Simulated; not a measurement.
# CuSi2H4F: results and run times by method

CuSi2H4F (SMILES F[SiH2][SiH+][CuH-]) has 8 atoms, and is taken here as neutral and with spin multiplicity 1. A run at the r²SCAN-D4/def2-SVP level (101 basis functions) took 7.8 s, on 1 thread of an AMD EPYC (Zen 3). Every run below took under a minute.

Neighbour distances include: Cu–Si 2.27 Å, Si–Si 2.36 Å, Si–F 1.62 Å, Cu–H 1.55 Å. Single points, run with an electronic-structure code. Each run used 1 thread of an AMD EPYC (Zen 3).

| Method | Basis | Energy (hartree) | HOMO–LUMO gap (eV) | Wall time | Notes |
| --- | --- | --- | --- | --- | --- |
| r²SCAN-D4 | def2-SVP (101 functions) | −2321.11622 | 0.55 | 7.8 s | no search from other starts |
| HF | STO-3G (45 functions) | −2291.85311 | – | 9.9 s |  |

No cost ratio is given, since the runs differ in settings.

The r²SCAN-D4/def2-SVP run was launched with `dft run input.yaml --threads 1 --pin off --max-ram 2610MiB --events-out events.jsonl --progress --plain --runs-dir runs`.

Times are wall-clock times, each measured once on a shared host, where other jobs can slow it. The times of the program are those of a development build of December 2026. Unless noted, its times include a search for a lower state from other starts. Results belong to these settings; their convergence is not shown here.
